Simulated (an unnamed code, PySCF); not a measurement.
How long does CCSD(T) take for CH3GaSe?

CH3GaSe (SMILES [CH2]1[GaH][Se]1) has 6 atoms, and is taken here as neutral and with spin multiplicity 1. A run at the CCSD(T)/def2-TZVPP level (169 basis functions) finished in 44 s in the unnamed code, on 2 threads of an AMD EPYC 9B14.

Neighbour distances include: Ga–Se 2.28 Å, C–Se 2.04 Å, Ga–C 1.93 Å, Ga–H 1.53 Å. Single points, run with the unnamed code. Hardware for each run: 2 threads of an AMD EPYC 9B14.

Method     Basis                       Energy (hartree)  Correlation energy (hartree)  HOMO–LUMO gap (eV)  Dipole (D)  Wall time  Notes
LDA        def2-TZVPP (169 functions)  −4359.49909       –                             3.20                –           0.95 s
revPBE-D4  def2-TZVPP (169 functions)  −4365.98655       –                             3.35                –           1.6 s
B97M-V     def2-TZVPP (169 functions)  −4365.51523       –                             3.62                –           6.5 s
r²SCAN-D4  def2-TZVPP (169 functions)  −4366.27684       –                             3.75                2.36        3.6 s      also forces
HSE06-D4   def2-TZVPP (169 functions)  −4365.73955       –                             4.31                –           2.7 s
LC-ωPBE    def2-TZVPP (169 functions)  −4365.70932       –                             9.60                –           2.1 s
PBE0-D4    def2-TZVPP (169 functions)  −4365.73952       –                             5.07                –           2.5 s
B2PLYP     def2-TZVPP (169 functions)  −4365.53910       –                             –                   –           4.1 s      19 frozen orbitals
MP2        def2-QZVPP (325 functions)  −4364.02115       −1.22937                      –                   –           13 s       19 frozen orbitals
RPA@PBE    def2-TZVPP (169 functions)  −4363.68136       −1.03677                      –                   –           3.1 s      19 frozen orbitals
CCSD(T)    def2-TZVPP (169 functions)  −4363.41070       −0.70772                      –                   –           44 s       19 frozen orbitals

On like hardware and at like settings, B2PLYP/def2-TZVPP took about 2.6 times as long as revPBE-D4/def2-TZVPP, RPA@PBE/def2-TZVPP about 2.0 times and CCSD(T)/def2-TZVPP about 28 times. No ratio to revPBE-D4/def2-TZVPP is drawn for r²SCAN-D4/def2-TZVPP or MP2/def2-QZVPP, since the runs differ in settings.

Neighbour distances include: Ga–Se 2.28 Å, C–Se 2.04 Å, Ga–C 1.93 Å, Ga–H 1.53 Å. Single points, run with PySCF 2.14.0.

Method  Basis                       Energy (hartree)  Correlation energy (hartree)  HOMO–LUMO gap (eV)  Dipole (D)  Hardware                                             Notes
HF      def2-SVP (93 functions)     −4362.11049       –                             10.15               3.03        1 thread, Intel Xeon at 2.7 GHz                      also forces
PBE0    def2-SVP (93 functions)     −4365.14838       –                             5.07                2.29        1 thread, Intel Xeon at 2.7 GHz                      also forces
MP2     cc-pV(D+d)Z (83 functions)  −4362.97637       −0.35463                      –                   –           1 thread, Intel Xeon Platinum 8259CL (Cascade Lake)  19 frozen orbitals

The CCSD(T)/def2-TZVPP run was launched with:
    dft run in.yaml --threads 2 --pin off --events-out ev --progress --plain --max-ram 4352MiB

Each time is the wall time of a single run on a shared host, where other jobs can slow it. The times of the unnamed code are those of a development build of December 2026. Unless noted, its times include a search for a lower state from other starts. The results hold for the settings shown, and need not be converged.
